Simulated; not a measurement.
# Timings for CH3SiZn: r²SCAN, CCSD(T) and more

CH3SiZn (SMILES [SiH][CH2][Zn]) has 6 atoms, and is taken here as neutral and with spin multiplicity 2. A run at the CCSD(T)/def2-SVP level (78 basis functions) finished in 16 s, on 1 thread of an Intel Xeon 6975P-C (Granite Rapids).

Neighbour distances: Zn–C 2.13 Å, Si–C 1.85 Å, Si–H 1.54 Å, C–H 1.10 Å. Single points, computed with an electronic-structure code. Settings: unrestricted. Each one ran with 1 thread of an Intel Xeon 6975P-C (Granite Rapids).
- MP2 (def2-TZVPP, 179 functions; 11 frozen orbitals): 14 s; energy −2107.37487 hartree, correlation energy −1.08580 hartree
- CCSD(T) (def2-SVP, 78 functions; 11 frozen orbitals): 16 s; energy −2106.50143 hartree, correlation energy −0.60316 hartree

No cost ratio is given, since the runs differ in settings. ⟨S²⟩ of the unrestricted determinant reaches 1.01, against 0.75 for a pure spin state.

Another geometry was used too. Neighbour distances: Zn–C 2.27 Å, Si–C 1.83 Å, Si–H 1.50 Å, C–H 1.09 to 1.10 Å. Single point, computed with an electronic-structure code. Settings: def2-SVP (78 functions); unrestricted; no search from other starts. r²SCAN-D4 took 2.5 s on 1 thread of an Intel Xeon 6975P-C (Granite Rapids). Result: energy −2108.24302 hartree.

The CCSD(T)/def2-SVP run was launched with `dft run input.yaml --threads 1 --pin off --max-ram 2610MiB --events-out events.jsonl --progress --plain --runs-dir runs`.

Times are wall-clock times, each measured once on a host shared with other jobs, which makes it rough. The times of the program are those of a development build of December 2026. Unless noted, its times include a search for a lower state from other starts. Results belong to these settings; their convergence is not shown here.
